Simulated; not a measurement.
# Timings for Ga8As7P: PBEsol and r²SCAN

The system is a periodic cell of composition Ga8As7P. A run at the r²SCAN level (64 atoms, 1×1×1 shifted k mesh) needed 11 s, on one NVIDIA H100 GPU and 4 threads of an AMD EPYC 7R13 (Zen 3). Every run below took under a minute.

Cell: 64 atoms, space group Cc, edges of 11.260 Å, angles of 90°, 22.31 Å³ per atom. Single point with forces, populations, fields on a grid and analysis of states, run with an electronic-structure code. Settings: plane waves to 500 eV with PAW; a 1×1×1 shifted k mesh; no spin polarisation; symmetry off. r²SCAN took 11 s on one NVIDIA H100 GPU and 4 threads of an AMD EPYC 7R13 (Zen 3). Result: gap 1.81 eV, largest force 0.042 eV/Å.

A busy host probably lengthened the run of r²SCAN.

Starting cell: 64 atoms, edges of 11.267 Å, angles of 90°, 22.35 Å³ per atom. Relaxation of the atoms and part of the cell, run with an electronic-structure code. Further output: populations. Settings: plane waves to 420 eV with PAW; a 1×1×1 shifted k mesh; no spin polarisation; symmetry off. PBEsol took 11 s on one NVIDIA H100 GPU and 4 threads of an AMD EPYC 7R13 (Zen 3). Result: relaxed volume 22.31 Å³/atom, gap 1.34 eV.

A busy host probably lengthened the run of PBEsol.

The r²SCAN run was launched with `dft run in.yaml --threads 4 --pin off --max-ram 42750MiB --runs-dir r --events-out ev --progress --plain --backend cuda --devices 0, --max-vram 37GiB`.

Times are wall-clock times, each measured once on a host shared with other jobs, which makes it rough. Other jobs may have used the GPU too. The program was a development build of December 2026, and later builds may differ in speed. Gaps are read on the k mesh, which can miss the band edges. The results hold for the settings shown, and need not be converged.
